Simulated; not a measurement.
# MgGe3N: results and run times by method

The system is a crystal of composition MgGe3N. A run at the r²SCAN level (5 atoms, 12×12×4 k mesh) took 61 s, on 1 thread of an Intel Xeon at 2.5 GHz (Skylake/Cascade Lake). Every run below took under five minutes.

Cell: 5 atoms, space group P3m1, edges of 3.578, 3.578 and 8.429 Å, angles of 90°, 90° and 120°, 18.69 Å³ per atom. Single points with forces and stress, run with an electronic-structure code. Settings: a 12×12×4 k mesh; no spin polarisation. Each one ran with 1 thread of an Intel Xeon at 2.5 GHz (Skylake/Cascade Lake).

| Method | Basis | Gap (eV) | Pressure (GPa) | Largest force (eV/Å) | Wall time | Notes |
| --- | --- | --- | --- | --- | --- | --- |
| PBE | PAW, 420 eV | none | 0.0 | 0.007 | 3.8 min | also bands on a path, DOS, Bader charges, populations and fields on a grid |
| r²SCAN | PAW, 500 eV | none | −2.4 | 0.452 | 61 s |  |

No ratio is drawn from the two times, since the runs differ in settings.

The r²SCAN run was launched with `dft run input.yaml --threads 1 --pin off --max-ram 2560MiB --backend cpu --events-out ev --progress --plain --runs-dir out`.

Times are wall-clock times, each measured once on a host shared with other jobs, which makes it rough. The times of the program are those of a development build of December 2026. The results hold for the settings shown, and need not be converged.
